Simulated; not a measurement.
# GeSe6 at 2 levels of theory: results, times and hardware

GeSe6 has 7 atoms, and is taken here as neutral and with spin multiplicity 3, which need not be its ground state. A run at the r²SCAN-D4/def2-SVP level (224 basis functions) took 65 s, on 4 threads of an Arm Neoverse V1, building on an earlier run. Every run below took under five minutes.

Neighbour distances: Se–Se 2.38 to 2.39 Å, Ge–Se 2.35 to 2.37 Å. Single points, computed with an electronic-structure code. Settings: def2-SVP (224 functions); unrestricted; no search from other starts. Each run used 4 threads of an Arm Neoverse V1.
- PBE-D4: 24 s; energy −16481.98678 hartree
- r²SCAN-D4 (started from an earlier run): 65 s; energy −16484.38989 hartree

No cost ratio is given, since the runs differ in settings.

The r²SCAN-D4 run was launched with `dft run in.yaml --threads 4 --pin off --events-out ev --progress --plain --max-ram 4787MiB`.

Times are wall-clock times, each measured once on a host shared with other jobs, which makes it rough. The program was a development build of December 2026, and later builds may differ in speed. The results hold for the settings shown, and need not be converged.
